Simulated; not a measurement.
# The cost of calculations on CuGeSiH3

CuGeSiH3 (SMILES [SiH2]=[GeH][Cu]) has 6 atoms, and is taken here as neutral and with spin multiplicity 1. A run at the CCSD(T)/def2-TZVP level (148 basis functions) needed 52 s, on 2 threads of an Intel Xeon Platinum 8488C (Sapphire Rapids). Every run below took under a minute.

Neighbour distances: Cu–Ge 2.26 Å, Ge–Si 2.23 Å, Ge–H 1.55 Å, Si–H 1.50 Å. Single points, computed with an electronic-structure code. Each one ran with 2 threads of an Intel Xeon Platinum 8488C (Sapphire Rapids).

| Method | Basis | Energy (hartree) | Correlation energy (hartree) | HOMO–LUMO gap (eV) | Dipole (D) | Wall time | Notes |
| --- | --- | --- | --- | --- | --- | --- | --- |
| PBE0 | def2-TZVPD (172 functions) | −4008.16636 | – | 3.22 | 3.09 | 6.6 s | also forces |
| CCSD(T) | def2-TZVP (148 functions) | −4005.94856 | −1.01022 | – | – | 52 s | 19 frozen orbitals |

No cost ratio is given, since the runs differ in settings.

The CCSD(T)/def2-TZVP run was launched with `dft run input.yaml --threads 2 --pin off --max-ram 4350MiB --events-out events.jsonl --progress --plain --runs-dir runs`.

Times are wall-clock times, each measured once on a shared host, where other jobs can slow it. The program was a development build of December 2026, and later builds may differ in speed. Unless noted, its times include a search for a lower state from other starts. Results belong to these settings; their convergence is not shown here.
